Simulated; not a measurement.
# What PBE and RPA@PBE cost for Ca10H4O12

Ca10H4O12 has 26 atoms, and is taken here as neutral and with spin multiplicity 1. A run at the RPA@PBE/def2-SVP level (428 basis functions) took 10 s, on one NVIDIA H100 GPU and 2 threads of an AMD EPYC 7R13 (Zen 3), building on an earlier run. Every run below took under a minute.

Neighbour distances: Ca–Ca 3.16 to 3.59 Å, Ca–O 2.11 to 2.89 Å, O–H 0.97 Å. Single points, run with an electronic-structure code. Settings: no search from other starts. Hardware for each run: one NVIDIA H100 GPU and 2 threads of an AMD EPYC 7R13 (Zen 3).

| Method | Basis | Energy (hartree) | Correlation energy (hartree) | HOMO–LUMO gap (eV) | Dipole (D) | Wall time | Notes |
| --- | --- | --- | --- | --- | --- | --- | --- |
| LDA | def2-TZVP (756 functions) | −7658.28378 | – | 2.62 | – | 7.0 s | density fitting; started from an earlier run |
| PBE-D4 | def2-TZVP (756 functions) | −7679.83970 | – | 2.42 | – | 6.5 s | density fitting; started from an earlier run |
| r²SCAN-D4 | def2-TZVP (756 functions) | −7682.21108 | – | 3.03 | 5.11 | 9.0 s | density fitting; started from an earlier run; also forces |
| HF | 6-31G (386 functions) | −7669.22215 | – | 8.33 | – | 8.0 s |  |
| B3LYP-D4 | 6-31G (386 functions) | −7682.34972 | – | 3.52 | – | 10 s |  |
| PBE0-D4 | def2-TZVP (756 functions) | −7680.21121 | – | 4.18 | – | 8.1 s | density fitting; started from an earlier run |
| PBE-QIDH | def2-TZVP (756 functions) | −7679.04778 | – | – | – | 11 s | 62 frozen orbitals; density fitting; started from an earlier run |
| MP2 | def2-SVP (428 functions) | −7671.90661 | −3.73795 | – | – | 6.5 s | 62 frozen orbitals; started from an earlier run |
| RPA@PBE | def2-SVP (428 functions) | −7673.35865 | −5.53308 | – | – | 10 s | 62 frozen orbitals; started from an earlier run |

No ratio to PBE-D4/def2-TZVP is drawn for the higher levels, because of different settings or a start from an earlier run.

The RPA@PBE/def2-SVP run was launched with `dft run in.yaml --threads 2 --pin off --events-out ev --progress --plain --max-ram 32768MiB --backend cuda --devices 0, --max-vram 18GiB`.

Each time is the wall time of a single run on a shared host, where other jobs can slow it. Other jobs may have used the GPU too. The times of the program are those of a development build of December 2026. Results belong to these settings; their convergence is not shown here.
